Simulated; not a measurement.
# What HF and r²SCAN cost for C3LiO

C3LiO (SMILES [Li][O][C]=C=[C]) has 5 atoms, and is taken here as neutral and with spin multiplicity 2. A run at the r²SCAN-D4/def2-SVP level (65 basis functions) needed 4.5 s, on 1 thread of an Arm Neoverse V1. Every run below took under ten seconds.

Neighbour distances: C–O 1.23 Å, C–C 1.27 to 1.29 Å, Li–O 1.67 Å. Single points, computed with an electronic-structure code. Settings: unrestricted. Each run used 1 thread of an Arm Neoverse V1.
- r²SCAN-D4 (def2-SVP, 65 functions; no search from other starts): 4.5 s; energy −196.64965 hartree
- HF (STO-3G, 25 functions): 0.89 s; energy −193.18958 hartree

No ratio is drawn from the two times, since the runs differ in settings. ⟨S²⟩ of the unrestricted determinant reaches 0.91, against 0.75 for a pure spin state.

The r²SCAN-D4/def2-SVP run was launched with `dft run input.yaml --threads 1 --pin off --max-ram 2610MiB --events-out events.jsonl --progress --plain --runs-dir runs`.

Times are wall-clock times, each measured once on a shared host, where other jobs can slow it. The program was a development build of December 2026, and later builds may differ in speed. Unless noted, its times include a search for a lower state from other starts. Results belong to these settings; their convergence is not shown here.
